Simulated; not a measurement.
# Timings for C3H8N2Si3: r²SCAN, CCSD(T) and more

C3H8N2Si3 has 16 atoms, and is taken here as neutral and with spin multiplicity 1. A run at the CCSD(T)/def2-SVP level (164 basis functions) took 43 s, on 4 threads of an Arm Neoverse V2. Every run below took under a minute.

Neighbour distances include: Si–Si 2.62 Å, Si–N 1.75 to 1.78 Å, Si–C 1.87 to 1.89 Å, C–N 1.16 Å. Single points, run with an electronic-structure code. Each one ran with 4 threads of an Arm Neoverse V2.

| Method | Basis | Energy (hartree) | Correlation energy (hartree) | HOMO–LUMO gap (eV) | Dipole (D) | Wall time | Notes |
| --- | --- | --- | --- | --- | --- | --- | --- |
| PBE0 | def2-SVPD (236 functions) | −1096.07156 | – | 6.30 | 3.93 | 8.7 s | also forces |
| MP2 | def2-TZVPP (393 functions) | −1095.34724 | −1.20980 | – | – | 16 s | 20 frozen orbitals |
| CCSD(T) | def2-SVP (164 functions) | −1094.65521 | −1.09351 | – | – | 43 s | 20 frozen orbitals |

No ratio to PBE0/def2-SVPD is drawn for MP2/def2-TZVPP or CCSD(T)/def2-SVP, since the runs differ in settings.

Another geometry was used too. Neighbour distances include: Si–Si 2.71 Å, Si–N 1.73 to 1.76 Å, Si–C 1.87 to 1.90 Å, C–N 1.15 Å. Single point, computed with an electronic-structure code. Settings: def2-SVP (164 functions); no search from other starts. r²SCAN-D4 took 2.7 s on 4 threads of an Arm Neoverse V2. Result: energy −1096.47890 hartree.

The CCSD(T)/def2-SVP run was launched with `dft run input.yaml --threads 4 --pin off --max-ram 7830MiB --events-out events.jsonl --progress --plain --runs-dir runs`.

Each time is the wall time of a single run on a host shared with other jobs, which makes it rough. The program was a development build of December 2026, and later builds may differ in speed. Unless noted, its times include a search for a lower state from other starts. Results belong to these settings; their convergence is not shown here.
